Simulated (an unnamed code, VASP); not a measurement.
# LaIn15P15: results and run times by method

The system is a supercell of composition LaIn15P15 with a charge of +3 per cell. A run at the PBE0 level (31 atoms, 1×1×1 k mesh) finished in 1.7 min in VASP, on one NVIDIA H100 GPU and 1 MPI rank on an AMD EPYC 7R13 (Zen 3).

Cell: 31 atoms, edges of 10.233 Å, angles of 109.5°, 26.61 Å³ per atom. Single points with forces and stress, run with VASP 6.6.1. Settings: plane waves to 400 eV with PAW (In_d, La, P); a 1×1×1 k mesh; no spin polarisation.

| Method | Largest force (eV/Å) | Wall time | Hardware | Notes |
| --- | --- | --- | --- | --- |
| PBE | 0.015 | 2.5 min | 1 MPI rank, AMD EPYC (Zen 5) |  |
| PBE0 | 0.240 | 1.7 min | 1 × NVIDIA H100 + 1 MPI rank, AMD EPYC 7R13 (Zen 3) | PRECFOCK = Fast; also fields on a grid |

No cost ratio is given, since the runs differ in hardware and settings. The time of PBE0 includes a first step with PBE, which took 31 s.

Cell: 31 atoms, edges of 10.233 Å, angles of 109.5°, 26.61 Å³ per atom. Its atoms' positions may differ from those above. Single points with forces, computed with the unnamed code. Settings: no spin polarisation. Hardware for each run: 8 threads of an Arm Neoverse V1.

| Method | Basis | k mesh | Gap (eV) | Largest force (eV/Å) |
| --- | --- | --- | --- | --- |
| PBE | PAW (an earlier set), 420 eV | 2×2×2 shifted | 1.18 | 0.272 |
| r²SCAN | PAW (an earlier set), 500 eV | 1×1×1 shifted | 1.32 | 0.179 |

Each step of the PBE0 run was launched with `mpirun -np 1 vasp_gam > vasp.out`.

Times are wall-clock times, each measured once on a host shared with other jobs, which makes it rough. Other jobs may have used the GPU too. Gaps lie between the cell's highest filled and lowest empty level on the k mesh. The 1×1×1 mesh is coarse, and a denser one would cost more. The results hold for the settings shown, and need not be converged.
